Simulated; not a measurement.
# Timings for Ge6: PBE, PBE0 and more

Ge6 has 6 atoms, and is taken here with a charge of −1 and with spin multiplicity 2. A run at the PBE0-D4/def2-SVP level (192 basis functions) needed 19 s, on 4 threads of an Arm Neoverse V2.

Neighbour distances: Ge–Ge 2.54 to 2.97 Å. Single points, run with an electronic-structure code. Settings: def2-SVP (192 functions); unrestricted; no search from other starts. Each one ran with 4 threads of an Arm Neoverse V2.

| Method | Energy (hartree) | Wall time | Notes |
| --- | --- | --- | --- |
| PBE-D4 | −12458.80672 | 7.5 s | started from an earlier run |
| BHLYP-D4 | −12460.50806 | 18 s | started from an earlier run |
| PBE0-D4 | −12459.09673 | 19 s |  |

No ratio to PBE-D4 is drawn for BHLYP-D4 or PBE0-D4, because of different settings or a start from an earlier run. The highest filled level lies above zero in at least one run, where the extra charge is then held only by the finite basis.

The PBE0-D4 run was launched with `dft run in.yaml --threads 4 --pin off --events-out ev --progress --plain --max-ram 4787MiB`.

Each time is the wall time of a single run on a shared host, where other jobs can slow it. The program was a development build of December 2026, and later builds may differ in speed. The results hold for the settings shown, and need not be converged.
